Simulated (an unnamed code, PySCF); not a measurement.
# Timings for CH9ClSi3: PBE, CCSD(T) and more

CH9ClSi3 (SMILES [SiH3]C([SiH3])[SiH2]Cl) has 14 atoms, and is taken here as neutral and with spin multiplicity 1.

Neighbour distances: Si–Cl 2.08 Å, Si–C 1.87 to 1.89 Å, Si–H 1.49 to 1.50 Å, C–H 1.11 Å. NMR calculations, run with PySCF 2.14.0 (with in-house routines). Settings: pcSseg-1 (158 functions); density fitting. Each one ran with 1 thread of an Arm Neoverse V1.

| Method | Mean C shielding (ppm) | Mean H shielding (ppm) | HOMO–LUMO gap (eV) | Wall time |
| --- | --- | --- | --- | --- |
| LDA | 195.6 | 26.79 | 6.33 | 18 s |
| PBE | 195.7 | 27.33 | 6.51 | 21 s |
| B3LYP | 195.5 | 27.71 | 8.26 | 14 s |
| LC-ωPBE | 209.4 | 27.70 | 13.54 | 27 s |
| PBE0 | 202.3 | 27.51 | 8.66 | 15 s |

At the same numerical settings on the same kind of machine, PBE0 took about 0.69 times as long as PBE. A ratio under one can come from fewer iterations or a quieter host.

Another geometry was used too. Neighbour distances: Si–Cl 2.09 Å, Si–C 1.88 to 1.90 Å, Si–H 1.50 to 1.51 Å, C–H 1.12 Å. Single points, run with the unnamed code. Hardware for each run: 4 threads of an Arm Neoverse V1.

| Method | Basis | Energy (hartree) | Correlation energy (hartree) | Notes |
| --- | --- | --- | --- | --- |
| MP2 | def2-TZVPP (325 functions) | −1370.27571 | −0.74805 | 21 frozen orbitals |
| CCSD(T) | def2-SVP (131 functions) | −1369.69750 | −0.68048 | 21 frozen orbitals |

Another geometry was used too. Neighbour distances: Si–Cl 2.02 Å, Si–C 1.90 to 1.91 Å, Si–H 1.46 to 1.47 Å, C–H 1.10 Å. Single point, computed with the unnamed code. Settings: def2-SVP (131 functions); no search from other starts; r²SCAN-D4. Result: energy −1371.66471 hartree.

The CCSD(T)/def2-SVP run was launched with `dft run input.yaml --threads 4 --pin off --max-ram 7830MiB --events-out events.jsonl --progress --plain --runs-dir runs`.

Times are wall-clock times, each measured once on a host shared with other jobs, which makes it rough. Results belong to these settings; their convergence is not shown here.
